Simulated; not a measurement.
# Timings for CH6GeOS: LDA, CCSD(T) and more

CH6GeOS (SMILES SC[O][GeH3]) has 10 atoms, and is taken here as neutral and with spin multiplicity 1. A run at the CCSD(T)/def2-TZVPP level (236 basis functions) took 2.7 min, on 4 threads of an Arm Neoverse V1. Every run below took under five minutes.

Neighbour distances include: Ge–O 1.80 Å, C–S 1.82 Å, C–O 1.39 Å, Ge–H 1.53 to 1.54 Å. Single points, run with an electronic-structure code. Each one ran with 4 threads of an Arm Neoverse V1.

| Method | Basis | Energy (hartree) | Correlation energy (hartree) | HOMO–LUMO gap (eV) | Dipole (D) | Wall time | Notes |
| --- | --- | --- | --- | --- | --- | --- | --- |
| LDA | def2-TZVPP (236 functions) | −2586.72609 | – | 5.05 | – | 1.3 s |  |
| revPBE-D4 | def2-TZVPP (236 functions) | −2591.94405 | – | 5.22 | – | 1.9 s |  |
| B97M-V | def2-TZVPP (236 functions) | −2591.68414 | – | 5.74 | – | 9.5 s |  |
| r²SCAN-D4 | def2-TZVPP (236 functions) | −2592.09610 | – | 5.78 | 0.49 | 5.5 s | also forces |
| HSE06-D4 | def2-TZVPP (236 functions) | −2591.65299 | – | 6.55 | – | 3.4 s |  |
| PBE0-D4 | def2-TZVPP (236 functions) | −2591.66644 | – | 7.33 | – | 3.3 s |  |
| r²SCAN0-D4 | def2-TZVPP (236 functions) | −2592.05719 | – | 7.72 | – | 6.0 s |  |
| PBE-QIDH | def2-TZVPP (236 functions) | −2591.23351 | – | – | – | 6.0 s | 16 frozen orbitals |
| MP2 | def2-QZVPP (453 functions) | −2590.40349 | −1.16273 | – | – | 23 s | 16 frozen orbitals |
| RPA@PBE | def2-TZVPP (236 functions) | −2590.50419 | −1.39314 | – | – | 5.5 s | 16 frozen orbitals |
| CCSD(T) | def2-TZVPP (236 functions) | −2590.10813 | −0.92667 | – | – | 2.7 min | 16 frozen orbitals |

On like hardware and at like settings, PBE-QIDH/def2-TZVPP took about 4.6 times as long as LDA/def2-TZVPP, RPA@PBE/def2-TZVPP about 4.2 times and CCSD(T)/def2-TZVPP about 120 times. No ratio to LDA/def2-TZVPP is drawn for r²SCAN-D4/def2-TZVPP or MP2/def2-QZVPP, since the runs differ in settings.

The CCSD(T)/def2-TZVPP run was launched with `dft run in.yaml --threads 4 --pin off --events-out ev --progress --plain --max-ram 10444MiB`.

Times are wall-clock times, each measured once on a host shared with other jobs, which makes it rough. The times of the program are those of a development build of December 2026. Unless noted, its times include a search for a lower state from other starts. The results hold for the settings shown, and need not be converged.
